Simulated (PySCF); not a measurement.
# C7H14 at 2 levels of theory: results, times and hardware

C7H14 (SMILES CC=C(C)CCC) has 21 atoms, and is taken here as neutral and with spin multiplicity 1. An NMR calculation at the PBE0/pcSseg-1 level (189 basis functions) finished in 65 s in PySCF, on 1 thread of an Arm Neoverse N1. Every run below took under five minutes.

Neighbour distances: C–C 1.33 to 1.53 Å, C–H 1.08 to 1.09 Å. NMR calculations with field gradients, run with PySCF 2.14.0 (with in-house routines). Settings: density fitting.

| Method | Basis | Mean C shielding (ppm) | Mean H shielding (ppm) | HOMO–LUMO gap (eV) | Wall time | Hardware | Notes |
| --- | --- | --- | --- | --- | --- | --- | --- |
| PBE | 6-31G-J (140 functions) | 132.8 | 30.91 | 5.53 | 28 s | 1 thread, Arm Neoverse V2 |  |
| PBE0 | pcSseg-1 (189 functions) | 130.0 | 29.87 | 7.49 | 65 s | 1 thread, Arm Neoverse N1 | also fields on a grid |

No ratio is drawn from the two times, since the runs differ in hardware and settings.

Times are wall-clock times, each measured once on a host shared with other jobs, which makes it rough. Results belong to these settings; their convergence is not shown here.
